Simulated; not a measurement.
# The cost of calculations on YZn5

The system is a crystal of composition YZn5. A run at the r²SCAN level (6 atoms, 10×10×4 k mesh) needed 44 s, on 1 thread of an Intel Xeon Platinum 8259CL (Cascade Lake).

Starting cell: 6 atoms, space group P4/mmm, edges of 3.263, 3.263 and 9.787 Å, angles of 90°, 17.37 Å³ per atom. Relaxation of cell and atoms, computed with an electronic-structure code. Settings: plane waves to 420 eV with PAW; a 10×10×4 k mesh; no spin polarisation. PBE took 3.2 min on 1 thread of an Intel Xeon Platinum 8259CL (Cascade Lake). Result: relaxed volume 17.65 Å³/atom, no gap.

Another cell: 6 atoms, space group P4/mmm, edges of 3.331, 3.331 and 9.544 Å, angles of 90°, 17.65 Å³ per atom. Single point with forces and stress, run with an electronic-structure code. Settings: plane waves to 500 eV with PAW; a 10×10×4 k mesh; no spin polarisation. r²SCAN took 44 s on 1 thread of an Intel Xeon Platinum 8259CL (Cascade Lake). Result: no gap, pressure −2.9 GPa, largest force 0.170 eV/Å.

The r²SCAN run was launched with `dft run input.yaml --threads 1 --pin off --max-ram 2560MiB --backend cpu --events-out ev --progress --plain --runs-dir out`.

Each time is the wall time of a single run on a shared host, where other jobs can slow it. The times of the program are those of a development build of December 2026. Results belong to these settings; their convergence is not shown here.
